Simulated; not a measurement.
What PBE and CCSD(T) cost for CH5AsOSi

CH5AsOSi (SMILES C1O[AsH][SiH2]1) has 9 atoms, and is taken here as neutral and with spin multiplicity 1. A run at the CCSD(T)/def2-TZVPP level (222 basis functions) finished in 1.9 min, on 4 threads of an Arm Neoverse V1. Every run below took under five minutes.

Neighbour distances include: Si–As 2.38 Å, As–O 1.83 Å, Si–C 1.90 Å, C–O 1.43 Å. Single points, run with an electronic-structure code. Each run used 4 threads of an Arm Neoverse V1.

Method     Basis                       Energy (hartree)  Correlation energy (hartree)  HOMO–LUMO gap (eV)  Dipole (D)  Wall time  Notes
PBE-D4     def2-TZVPP (222 functions)  −2641.12554       –                             4.04                1.56        2.9 s      also forces
r²SCAN-D4  def2-TZVPP (222 functions)  −2641.64068       –                             4.53                1.75        4.2 s      also forces
B3LYP-D4   def2-TZVPP (222 functions)  −2641.81461       –                             5.77                1.80        4.3 s      also forces
PBE0-D4    def2-TZVPP (222 functions)  −2641.21994       –                             6.18                –           2.8 s
ωB97X-V    def2-TZVPP (222 functions)  −2641.44748       –                             10.52               –           7.5 s
B2PLYP     def2-TZVPP (222 functions)  −2641.15462       –                             –                   –           5.5 s      16 frozen orbitals
MP2        def2-QZVPP (423 functions)  −2639.97439       −1.11572                      –                   –           20 s       16 frozen orbitals
CCSD(T)    def2-TZVPP (222 functions)  −2639.65842       −0.85945                      –                   –           1.9 min    16 frozen orbitals

On like hardware and at like settings, r²SCAN-D4/def2-TZVPP took about 1.5 times as long as PBE-D4/def2-TZVPP, and B3LYP-D4/def2-TZVPP about 1.5 times. No ratio to PBE-D4/def2-TZVPP is drawn for the other higher levels, since the runs differ in settings.

The CCSD(T)/def2-TZVPP run was launched with:
    dft run in.yaml --threads 4 --pin off --events-out ev --progress --plain --max-ram 10444MiB

Times are wall-clock times, each measured once on a host shared with other jobs, which makes it rough. The program was a development build of December 2026, and later builds may differ in speed. Unless noted, its times include a search for a lower state from other starts. The results hold for the settings shown, and need not be converged.
